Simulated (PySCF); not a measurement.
# What SVWN5 and CCSD(T) cost for BSi3H9O

BSi3H9O (SMILES B[SiH2]O[SiH2][SiH3]) has 14 atoms, and is taken here as neutral and with spin multiplicity 1. A run at the CCSD(T)/6-31G* level (100 basis functions) needed 75 s in PySCF, on 1 thread of an Intel Xeon at 2.5 GHz (Skylake/Cascade Lake). Every run below took under ten minutes.

Neighbour distances include: Si–Si 2.30 Å, Si–O 1.62 to 1.63 Å, B–Si 1.95 Å, Si–H 1.47 to 1.48 Å. Single points, computed with PySCF 2.14.0. Each run used 1 thread of an Intel Xeon at 2.5 GHz (Skylake/Cascade Lake).

| Method | Basis | Energy (hartree) | Correlation energy (hartree) | HOMO–LUMO gap (eV) | Dipole (D) | Wall time | Notes |
| --- | --- | --- | --- | --- | --- | --- | --- |
| SVWN5 | def2-SVP (127 functions) | −969.22865 | – | 2.73 | 0.59 | 88 s | also forces |
| r²SCAN | 6-311G** (168 functions) | −973.87584 | – | 3.59 | 0.60 | 5.1 min | also forces |
| HF | def2-SVP (127 functions) | −971.25740 | – | 11.96 | 0.80 | 46 s | also forces |
| B3LYP | 6-31G* (105 functions) | −973.98762 | – | 4.92 | 0.68 | 2.5 min | Cartesian functions; also forces |
| PBE0 | def2-SVP (127 functions) | −973.11871 | – | 5.21 | 0.70 | 2.9 min | also forces |
| TPSSh | def2-SVP (127 functions) | −973.69429 | – | 4.21 | 0.71 | 3.2 min | also forces |
| CCSD(T) | 6-31G* (100 functions) | −972.11449 | −0.55770 | – | – | 75 s | 17 frozen orbitals |

With matching settings and hardware, PBE0/def2-SVP took about 2.0 times as long as SVWN5/def2-SVP. No ratio to SVWN5/def2-SVP is drawn for r²SCAN/6-311G**, B3LYP/6-31G* or CCSD(T)/6-31G*, since the runs differ in settings.

The CCSD(T)/6-31G* run was launched with `OMP_NUM_THREADS=1 python calc.py`.

Times are wall-clock times, each measured once on a host shared with other jobs, which makes it rough. Results belong to these settings; their convergence is not shown here.
